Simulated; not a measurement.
# BSi3H9: results and run times by method

BSi3H9 has 13 atoms, and is taken here with a charge of +1 and with spin multiplicity 2. A run at the PBE0/def2-TZVPD level (247 basis functions) needed 2.3 min, on 2 threads of an Arm Neoverse V1.

Neighbour distances: Si–Si 2.35 Å, B–Si 1.99 Å, Si–H 1.50 Å, B–H 1.21 Å. Single point, run with an electronic-structure code. Settings: def2-TZVPD (247 functions); unrestricted. PBE0 took 2.3 min on 2 threads of an Arm Neoverse V1. Result: energy −897.95484 hartree.

Another geometry was used too. Neighbour distances: Si–Si 2.35 Å, B–Si 1.99 Å, Si–H 1.49 Å, B–H 1.19 to 1.20 Å. Single point, run with an electronic-structure code. Settings: aug-cc-pVDZ (185 functions); unrestricted. B97M-V took 39 s on 4 threads of an Arm Neoverse V2. Result: energy −898.11443 hartree.

The PBE0/def2-TZVPD run was launched with `dft run input.yaml --threads 2 --pin off --max-ram 5220MiB --events-out events.jsonl --progress --plain --runs-dir runs`.

Each time is the wall time of a single run on a host shared with other jobs, which makes it rough. The times of the program are those of a development build of December 2026. Unless noted, its times include a search for a lower state from other starts. The results hold for the settings shown, and need not be converged.
